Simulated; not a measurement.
# The cost of calculations on SnS2

The system is a crystal of composition SnS2. A run at the r²SCAN level (3 atoms, 8×8×4 k mesh) finished in 26 s, on 1 thread of an Arm Neoverse V1, building on an earlier run.

Cell: 3 atoms, space group P-4m2, edges of 3.787, 3.787 and 6.770 Å, angles of 90°, 32.36 Å³ per atom. Single points, computed with an electronic-structure code. Settings: an 8×8×4 k mesh; no spin polarisation. Each one ran with 1 thread of an Arm Neoverse V1.
- LDA (plane waves to 420 eV with PAW; also forces, stress, bands on a path, DOS, Bader charges and populations): 68 s; gap 0.89 eV, pressure −2.9 GPa, largest force 0.371 eV/Å
- PBE (plane waves to 420 eV with PAW; started from an earlier run; also analysis of states): 12 s; gap 1.13 eV
- r²SCAN (plane waves to 500 eV with PAW; started from an earlier run; also analysis of states): 26 s; gap 1.49 eV

No ratio to PBE is drawn for r²SCAN, since the runs differ in settings.

The r²SCAN run was launched with `dft run input.yaml --threads 1 --pin off --max-ram 2560MiB --backend cpu --events-out ev --progress --plain --runs-dir out`.

Times are wall-clock times, each measured once on a shared host, where other jobs can slow it. The times of the program are those of a development build of December 2026. Gaps are read on the k mesh, which can miss the band edges. Results belong to these settings; their convergence is not shown here.
